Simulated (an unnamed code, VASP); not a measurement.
# The cost of calculations on Ag12Cl12

The system is a slab of composition Ag12Cl12. A run at the HSE06 level (24 atoms, 4×3×1 k mesh) finished in 36 s in the unnamed code, on one NVIDIA GB300 GPU and 8 threads of an Arm Neoverse V2.

Cell: 24 atoms, edges of 3.852, 5.448 and 34.187 Å, angles of 90°. Single point with forces, populations and analysis of states, computed with the unnamed code. Settings: plane waves to 420 eV with PAW; a 4×3×1 k mesh; no spin polarisation. HSE06 took 36 s on one NVIDIA GB300 GPU and 8 threads of an Arm Neoverse V2. Result: gap 2.41 eV, largest force 0.309 eV/Å.

The cell is the same as above. Single point with forces and stress, computed with VASP 6.6.1. Settings: plane waves to 400 eV with PAW (Ag, Cl); a 6×4×1 k mesh; no spin polarisation; PBEsol. Result: gap 0.79 eV, largest force 0.015 eV/Å.

The HSE06 run was launched with `dft run in.yaml --threads 8 --pin off --max-ram 118750MiB --runs-dir r --events-out ev --progress --plain --backend cuda --devices 0,`.

Times are wall-clock times, each measured once on a host shared with other jobs, which makes it rough. Other jobs may have used the GPU too. The times of the unnamed code are those of a development build of December 2026. Gaps lie between the cell's highest filled and lowest empty level on the k mesh. The results hold for the settings shown, and need not be converged.
